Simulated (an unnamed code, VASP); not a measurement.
# Ti3PdSi at 2 levels of theory: results, times and hardware

The system is a crystal of composition Ti3PdSi. A run at the r²SCAN level (5 atoms, 8×8×6 k mesh) took 12 min in VASP, with 1 MPI rank on an AMD EPYC (Zen 5).

Starting cell: 5 atoms, space group P4mm, edges of 4.445, 4.445 and 4.220 Å, angles of 90°, 16.67 Å³ per atom. Relaxation of cell and atoms, computed with the unnamed code. Settings: plane waves to 420 eV with PAW; a 4×4×4 k mesh; no spin polarisation; PBE. Result: relaxed volume 19.90 Å³/atom, no gap.

Another cell: 5 atoms, space group P4mm, edges of 4.502, 4.502 and 4.915 Å, angles of 90°, 19.92 Å³ per atom. Single point with forces and stress, computed with VASP 6.6.1. Settings: plane waves to 550 eV with PAW (Pd, Si, Ti_sv); an 8×8×6 k mesh; no spin polarisation. r²SCAN took 12 min with 1 MPI rank on an AMD EPYC (Zen 5). Result: no gap, pressure −1.0 GPa, largest force 0.216 eV/Å.

The time of r²SCAN includes a first step with PBE, which took 2.9 min.

Each step of the r²SCAN run was launched with `mpirun -np 1 vasp_std > vasp.out`.

Each time is the wall time of a single run on a shared host, where other jobs can slow it. Results belong to these settings; their convergence is not shown here.
